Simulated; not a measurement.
# The cost of calculations on CH4AlNSi

CH4AlNSi has 8 atoms, and is taken here as neutral and with spin multiplicity 1. A geometry optimisation at the PBE0-D4/def2-TZVP level (160 basis functions) needed 61 s, on 2 threads of an Arm Neoverse V2.

Neighbour distances at the start include: Al–Si 2.73 Å, Al–N 1.79 Å, Si–C 1.72 Å, Al–C 1.98 Å. Geometry optimisations, run with an electronic-structure code.
- B3LYP-D4 (cc-pVDZ, 84 functions): 13 s on 2 threads of an AMD EPYC 9R45 (Zen 5); energy −627.14036 hartree, dipole 1.71 D
- CAM-B3LYP (def2-SVP, 84 functions; unrestricted): 90 s on 2 threads of an Arm Neoverse V1; energy −626.80162 hartree, dipole 1.82 D
- PBE0-D4 (def2-TZVP, 160 functions): 61 s on 2 threads of an Arm Neoverse V2; energy −626.79552 hartree, dipole 2.22 D

No ratio to B3LYP-D4/cc-pVDZ is drawn for CAM-B3LYP/def2-SVP or PBE0-D4/def2-TZVP, since the runs differ in hardware and settings. ⟨S²⟩ of the unrestricted determinant reaches 0.23, against 0.00 for a pure spin state.

The PBE0-D4/def2-TZVP run was launched with `dft run in.yaml --threads 2 --pin off --events-out ev --progress --plain --max-ram 4352MiB`.

Times are wall-clock times, each measured once on a host shared with other jobs, which makes it rough. The program was a development build of December 2026, and later builds may differ in speed. Unless noted, its times include a search for a lower state from other starts. Results belong to these settings; their convergence is not shown here.
